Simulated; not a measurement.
# HfH3Se3Cl: results and run times by method

HfH3Se3Cl has 8 atoms, and is taken here with a charge of +1 and with spin multiplicity 2. A run at the PBE0/def2-SVPD level (209 basis functions) took 79 s, on 2 threads of an Arm Neoverse V1. Every run below took under five minutes.

Neighbour distances: Hf–Se 2.54 to 2.55 Å, Hf–Cl 2.34 Å, Se–H 1.48 Å. Single point, computed with an electronic-structure code. Settings: def2-SVPD (209 functions); unrestricted; core potential. PBE0 took 79 s on 2 threads of an Arm Neoverse V1. Result: energy −7712.54042 hartree.

Another geometry was used too. Neighbour distances: Hf–Se 2.53 to 2.58 Å, Hf–Cl 2.30 Å, Se–H 1.46 to 1.53 Å. The geometry need not be a minimum. Single point with forces, run with an electronic-structure code. Settings: def2-mTZVP (175 functions); unrestricted; core potential. CAM-B3LYP-D3(BJ) took 49 s on 4 threads of an Arm Neoverse V1. Result: energy −7714.88527 hartree.

The PBE0/def2-SVPD run was launched with `dft run input.yaml --threads 2 --pin off --max-ram 6090MiB --events-out events.jsonl --progress --plain --runs-dir runs`.

Times are wall-clock times, each measured once on a shared host, where other jobs can slow it. The times of the program are those of a development build of December 2026. Unless noted, its times include a search for a lower state from other starts. The results hold for the settings shown, and need not be converged.
